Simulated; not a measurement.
The cost of calculations on AlPNH4F

AlPNH4F (SMILES [F][AlH-]1[NH][PH2+]1) has 8 atoms, and is taken here as neutral and with spin multiplicity 1. A run at the r²SCAN-D4/def2-SVP level (84 basis functions) needed 1.3 s, on 2 threads of an Arm Neoverse V2.

Neighbour distances include: Al–P 2.52 Å, Al–F 1.65 Å, P–N 1.70 Å, Al–N 1.82 Å. Single points, run with an electronic-structure code. Each run used 2 threads of an Arm Neoverse V2.

Method     Basis                    Energy (hartree)  Wall time  Notes
r²SCAN-D4  def2-SVP (84 functions)  −740.43374        1.3 s      no search from other starts
HF         STO-3G (32 functions)    −730.06916        0.10 s

No cost ratio is given, since the runs differ in settings.

The r²SCAN-D4/def2-SVP run was launched with:
    dft run input.yaml --threads 2 --pin off --max-ram 4350MiB --events-out events.jsonl --progress --plain --runs-dir runs

Times are wall-clock times, each measured once on a host shared with other jobs, which makes it rough. The times of the program are those of a development build of December 2026. Unless noted, its times include a search for a lower state from other starts. The results hold for the settings shown, and need not be converged.
